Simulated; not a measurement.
# What PBE and CCSD(T) cost for C2H3NOSe

C2H3NOSe (SMILES NC(O)=C=[Se]) has 8 atoms, and is taken here as neutral and with spin multiplicity 1. A run at the CCSD(T)/def2-TZVPP level (214 basis functions) took 70 s, on 4 threads of an Intel Xeon Platinum 8488C (Sapphire Rapids). Every run below took under five minutes.

Neighbour distances include: C–Se 1.71 Å, C–O 1.36 Å, C–N 1.39 Å, C–C 1.32 Å. Single points, computed with an electronic-structure code. Hardware for each run: 4 threads of an Intel Xeon Platinum 8488C (Sapphire Rapids).

| Method | Basis | Energy (hartree) | Correlation energy (hartree) | HOMO–LUMO gap (eV) | Dipole (D) | Wall time | Notes |
| --- | --- | --- | --- | --- | --- | --- | --- |
| PBE-D4 | def2-TZVPP (214 functions) | −2608.97817 | – | 0.85 | 1.54 | 1.6 s | also forces |
| r²SCAN-D4 | def2-TZVPP (214 functions) | −2609.44356 | – | 1.11 | 1.65 | 2.5 s | also forces |
| B3LYP-D4 | def2-TZVPP (214 functions) | −2609.61037 | – | 2.40 | 1.52 | 2.6 s | also forces |
| PBE0-D4 | def2-TZVPP (214 functions) | −2609.04925 | – | 2.77 | – | 1.8 s |  |
| ωB97X-V | def2-TZVPP (214 functions) | −2609.26737 | – | 7.07 | – | 4.2 s |  |
| B2PLYP | def2-TZVPP (214 functions) | −2609.02864 | – | – | – | 3.9 s | 13 frozen orbitals |
| MP2 | def2-QZVPP (407 functions) | −2608.07705 | −1.37717 | – | – | 15 s | 13 frozen orbitals |
| CCSD(T) | def2-TZVPP (214 functions) | −2607.72448 | −1.08114 | – | – | 70 s | 13 frozen orbitals |

With matching settings and hardware, r²SCAN-D4/def2-TZVPP took about 1.6 times as long as PBE-D4/def2-TZVPP, and B3LYP-D4/def2-TZVPP about 1.7 times. No ratio to PBE-D4/def2-TZVPP is drawn for the other higher levels, since the runs differ in settings.

The CCSD(T)/def2-TZVPP run was launched with `dft run in.yaml --threads 4 --pin off --events-out ev --progress --plain --max-ram 10444MiB`.

Times are wall-clock times, each measured once on a host shared with other jobs, which makes it rough. The times of the program are those of a development build of December 2026. Unless noted, its times include a search for a lower state from other starts. Results belong to these settings; their convergence is not shown here.
